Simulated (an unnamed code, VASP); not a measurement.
# HfTlF5: results and run times by method

The system is a crystal of composition HfTlF5. A relaxation of cell and atoms at the r²SCAN+rVV10 level (7 atoms, 6×6×4 k mesh) needed 2.0 h in VASP, with 1 MPI rank on an Intel Xeon.

Starting cell: 7 atoms, space group P4/mmm, edges of 3.592, 3.592 and 8.288 Å, angles of 90°, 15.28 Å³ per atom. Relaxation of cell and atoms, run with VASP 6.6.1. Settings: plane waves to 660 eV with PAW (F, Hf_pv, Tl_d); a 6×6×4 k mesh; no spin polarisation. r²SCAN+rVV10 took 2.0 h with 1 MPI rank on an Intel Xeon. Result: relaxed volume 13.85 Å³/atom, gap 0.54 eV.

The time of r²SCAN+rVV10 includes a first relaxation with PBE, which took 32 min.

Starting cell: 7 atoms, space group P4/mmm, edges of 3.830, 3.830 and 6.673 Å, angles of 90°, 13.98 Å³ per atom. Relaxation of cell and atoms, run with the unnamed code. Settings: plane waves to 420 eV with PAW; a 6×6×4 k mesh; no spin polarisation; PBEsol. Result: relaxed volume 15.28 Å³/atom, gap 0.51 eV.

Each step of the r²SCAN+rVV10 run was launched with `mpirun -np 1 vasp_std > vasp.out`.

Times are wall-clock times, each measured once on a shared host, where other jobs can slow it. The unnamed code was a development build of December 2026. Gaps are read on the k mesh, which can miss the band edges. Results belong to these settings; their convergence is not shown here.
